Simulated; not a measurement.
# Timings for GeSi4H12: r²SCAN, CCSD(T) and more

GeSi4H12 (SMILES [SiH3][SiH2][SiH]([SiH3])[GeH3]) has 17 atoms, and is taken here as neutral and with spin multiplicity 1. A run at the CCSD(T)/def2-SVP level (164 basis functions) needed 1.8 min, on 2 threads of an Intel Xeon at 2.5 GHz (Skylake/Cascade Lake). Every run below took under five minutes.

Neighbour distances: Ge–Si 2.39 Å, Si–Si 2.34 to 2.35 Å, Ge–H 1.54 Å, Si–H 1.50 Å. Single points, run with an electronic-structure code. Hardware for each run: 2 threads of an Intel Xeon at 2.5 GHz (Skylake/Cascade Lake).
- MP2 (def2-TZVPP, 384 functions; 29 frozen orbitals): 60 s; energy −3238.89334 hartree, correlation energy −0.77744 hartree
- CCSD(T) (def2-SVP, 164 functions; 29 frozen orbitals): 1.8 min; energy −3238.20673 hartree, correlation energy −0.76339 hartree

No cost ratio is given, since the runs differ in settings.

Another geometry was used too. Neighbour distances: Ge–Si 2.36 Å, Si–Si 2.32 to 2.34 Å, Ge–H 1.50 to 1.51 Å, Si–H 1.46 to 1.48 Å. Single point, run with an electronic-structure code. Settings: def2-SVP (164 functions); no search from other starts. r²SCAN-D4 took 9.0 s on 2 threads of an Intel Xeon at 2.5 GHz (Skylake/Cascade Lake). Result: energy −3241.43385 hartree, HOMO–LUMO gap 6.28 eV.

The CCSD(T)/def2-SVP run was launched with `dft run input.yaml --threads 2 --pin off --max-ram 5220MiB --events-out events.jsonl --progress --plain --runs-dir runs`.

Times are wall-clock times, each measured once on a shared host, where other jobs can slow it. The program was a development build of December 2026, and later builds may differ in speed. Unless noted, its times include a search for a lower state from other starts. The results hold for the settings shown, and need not be converged.
